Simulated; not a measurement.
How long does CCSD(T) take for CH2NSi?

CH2NSi has 5 atoms, and is taken here with a charge of +1 and with spin multiplicity 1. A run at the CCSD(T)/def2-TZVPP level (132 basis functions) finished in 4.5 s, on 2 threads of an Intel Xeon Platinum 8488C (Sapphire Rapids). Every run below took under ten seconds.

Neighbour distances include: Si–N 1.81 Å, Si–C 1.87 Å, C–N 1.28 Å, N–H 1.02 Å. Single points, run with an electronic-structure code. Settings: def2-TZVPP (132 functions). Each one ran with 2 threads of an Intel Xeon Platinum 8488C (Sapphire Rapids).

Method     Energy (hartree)  Correlation energy (hartree)  HOMO–LUMO gap (eV)  Wall time  Notes
PBE-D4     −383.00274        –                             –                   2.5 s
r²SCAN-D4  −383.17468        –                             –                   3.1 s
B3LYP-D4   −383.28693        –                             –                   2.5 s
PBE0-D4    −383.02950        –                             5.88                1.1 s
ωB97M-V    −383.21900        –                             –                   2.9 s
CCSD(T)    −382.62456        −0.46786                      –                   4.5 s      7 frozen orbitals

On like hardware and at like settings, r²SCAN-D4 took about 1.2 times as long as PBE-D4, ωB97M-V about 1.2 times and CCSD(T) about 1.8 times.

The CCSD(T) run was launched with:
    dft run in.yaml --threads 2 --pin off --events-out ev --progress --plain --max-ram 4352MiB

Each time is the wall time of a single run on a shared host, where other jobs can slow it. The program was a development build of December 2026, and later builds may differ in speed. Unless noted, its times include a search for a lower state from other starts. Results belong to these settings; their convergence is not shown here.
